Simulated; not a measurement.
# Timings for SnSi2H2ClF: PBE0, CCSD(T) and more

SnSi2H2ClF has 7 atoms, and is taken here as neutral and with spin multiplicity 1. A run at the CCSD(T)/def2-SVP level (104 basis functions) needed 13 s, on 2 threads of an Intel Xeon Platinum 8259CL (Cascade Lake). Every run below took under a minute.

Neighbour distances include: Sn–Si 2.55 to 2.75 Å, Si–Cl 2.08 Å, Si–Si 2.23 Å, Si–F 1.63 Å. Single points, run with an electronic-structure code. Settings: core potential. Each one ran with 2 threads of an Intel Xeon Platinum 8259CL (Cascade Lake).

| Method | Basis | Energy (hartree) | Correlation energy (hartree) | HOMO–LUMO gap (eV) | Dipole (D) | Wall time | Notes |
| --- | --- | --- | --- | --- | --- | --- | --- |
| PBE0 | def2-TZVPD (246 functions) | −1354.21405 | – | 3.50 | 2.84 | 17 s | also forces |
| MP2 | def2-TZVPP (235 functions) | −1352.44401 | −0.98478 | – | – | 10 s | 20 frozen orbitals |
| CCSD(T) | def2-SVP (104 functions) | −1351.61598 | −0.66447 | – | – | 13 s | 20 frozen orbitals |

No ratio to PBE0/def2-TZVPD is drawn for MP2/def2-TZVPP or CCSD(T)/def2-SVP, since the runs differ in settings.

The CCSD(T)/def2-SVP run was launched with `dft run input.yaml --threads 2 --pin off --max-ram 4350MiB --events-out events.jsonl --progress --plain --runs-dir runs`.

Each time is the wall time of a single run on a shared host, where other jobs can slow it. The program was a development build of December 2026, and later builds may differ in speed. Unless noted, its times include a search for a lower state from other starts. Results belong to these settings; their convergence is not shown here.
